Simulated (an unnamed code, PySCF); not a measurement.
# C2H9BN2 at 10 levels of theory: results, times and hardware

C2H9BN2 (SMILES CNB(C)N) has 14 atoms, and is taken here as neutral and with spin multiplicity 1. A run at the CCSD(T)/def2-TZVPP level (281 basis functions) finished in 3.6 min in the unnamed code, on 4 threads of an Arm Neoverse V1.

Neighbour distances include: C–N 1.44 Å, B–N 1.42 Å, B–C 1.58 Å, N–H 1.00 to 1.01 Å. Single points, run with the unnamed code. Hardware for each run: 4 threads of an Arm Neoverse V1.

| Method | Basis | Energy (hartree) | Correlation energy (hartree) | HOMO–LUMO gap (eV) | Dipole (D) | Wall time | Notes |
| --- | --- | --- | --- | --- | --- | --- | --- |
| PBE-D4 | def2-TZVPP (281 functions) | −215.87420 | – | 5.12 | 1.16 | 2.9 s | also forces |
| r²SCAN-D4 | def2-TZVPP (281 functions) | −216.03194 | – | 6.15 | 1.12 | 5.0 s | also forces |
| PBE0-D4 | def2-TZVPP (281 functions) | −215.90475 | – | 7.24 | – | 3.1 s |  |
| ωB97M-V | def2-TZVPP (281 functions) | −216.05369 | – | 10.83 | 1.12 | 12 s | also forces |
| ωB97X-V | def2-TZVPP (281 functions) | −216.09773 | – | 11.41 | – | 8.5 s |  |
| B2PLYP | def2-TZVPP (281 functions) | −215.96936 | – | – | – | 6.0 s | 5 frozen orbitals |
| MP2 | def2-QZVPP (555 functions) | −215.68982 | −0.94192 | – | – | 29 s | 5 frozen orbitals |
| CCSD(T) | def2-TZVPP (281 functions) | −215.70135 | −0.96415 | – | – | 3.6 min | 5 frozen orbitals |

At the same numerical settings on the same kind of machine, r²SCAN-D4/def2-TZVPP took about 1.7 times as long as PBE-D4/def2-TZVPP, and ωB97M-V/def2-TZVPP about 4.0 times. No ratio to PBE-D4/def2-TZVPP is drawn for the other higher levels, since the runs differ in settings.

Another geometry was used too. Neighbour distances include: C–N 1.43 Å, B–N 1.42 Å, B–C 1.59 Å, N–H 1.01 Å. NMR calculations, run with PySCF 2.14.0 (with in-house routines). Settings: pcSseg-1 (130 functions); density fitting. Each one ran with 1 thread of an Arm Neoverse V2.

| Method | Mean C shielding (ppm) | Mean H shielding (ppm) | HOMO–LUMO gap (eV) |
| --- | --- | --- | --- |
| PBE | 164.5 | 29.71 | 5.46 |
| B3LYP | 163.7 | 29.92 | 7.10 |

The CCSD(T)/def2-TZVPP run was launched with `dft run in.yaml --threads 4 --pin off --events-out ev --progress --plain --max-ram 10444MiB`.

Times are wall-clock times, each measured once on a shared host, where other jobs can slow it. The times of the unnamed code are those of a development build of December 2026. Unless noted, its times include a search for a lower state from other starts. The results hold for the settings shown, and need not be converged.
